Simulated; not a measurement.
# The cost of calculations on WO2I2

The system is a crystal of composition WO2I2. A relaxation at fixed volume at the r²SCAN-D3(BJ)-ATM level (5 atoms, 8×8×8 k mesh) needed 57 s, on 4 threads of an Arm Neoverse V2. Every run below took under a minute.

Starting cell: 5 atoms, space group I4/mmm, edges of 8.827 Å, angles of 155.1°, 155.1° and 35.5°, 24.34 Å³ per atom. Relaxations at fixed volume, run with an electronic-structure code. Settings: an 8×8×8 k mesh; no spin polarisation. Each run used 4 threads of an Arm Neoverse V2.

| Method | Basis | Gap (eV) | Wall time |
| --- | --- | --- | --- |
| BLYP-D3(BJ) | PAW, 420 eV | none | 55 s |
| revPBE-D4 | PAW, 420 eV | none | 23 s |
| r²SCAN-D3(BJ)-ATM | PAW, 500 eV | none | 57 s |

No ratio to BLYP-D3(BJ) is drawn for r²SCAN-D3(BJ)-ATM, since the runs differ in settings.

The r²SCAN-D3(BJ)-ATM run was launched with `dft run input.yaml --threads 4 --pin off --max-ram 8192MiB --backend cpu --events-out ev --progress --plain --runs-dir out`.

Each time is the wall time of a single run on a host shared with other jobs, which makes it rough. The program was a development build of December 2026, and later builds may differ in speed. Results belong to these settings; their convergence is not shown here.
